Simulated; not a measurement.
# How long does PBE0 take for C3H2FO?

C3H2FO (SMILES C=C=C([O-])F) has 7 atoms, and is taken here with a charge of −1 and with spin multiplicity 3, which need not be its ground state. A run at the PBE0/def2-TZVPD level (209 basis functions) needed 47 s, on 2 threads of an Intel Xeon at 2.5 GHz (Skylake/Cascade Lake). Every run below took under a minute.

Neighbour distances: C–F 1.43 Å, C–O 1.22 Å, C–C 1.33 to 1.39 Å, C–H 1.10 to 1.11 Å. Single point, computed with an electronic-structure code. Settings: def2-TZVPD (209 functions); unrestricted. PBE0 took 47 s on 2 threads of an Intel Xeon at 2.5 GHz (Skylake/Cascade Lake). Result: energy −290.26563 hartree.

Another geometry was used too. Neighbour distances: C–F 1.52 Å, C–O 1.22 Å, C–C 1.31 to 1.33 Å, C–H 1.09 to 1.10 Å. Single point, run with an electronic-structure code. Settings: def2-SVPD (122 functions); unrestricted; no search from other starts. r²SCAN-D4 took 4.8 s on 2 threads of an Intel Xeon at 2.5 GHz (Skylake/Cascade Lake). Result: energy −290.11398 hartree.

The highest filled level lies above zero in at least one run, where the extra charge is then held only by the finite basis.

The PBE0/def2-TZVPD run was launched with `dft run input.yaml --threads 2 --pin off --max-ram 4350MiB --events-out events.jsonl --progress --plain --runs-dir runs`.

Each time is the wall time of a single run on a shared host, where other jobs can slow it. The program was a development build of December 2026, and later builds may differ in speed. Unless noted, its times include a search for a lower state from other starts. The results hold for the settings shown, and need not be converged.
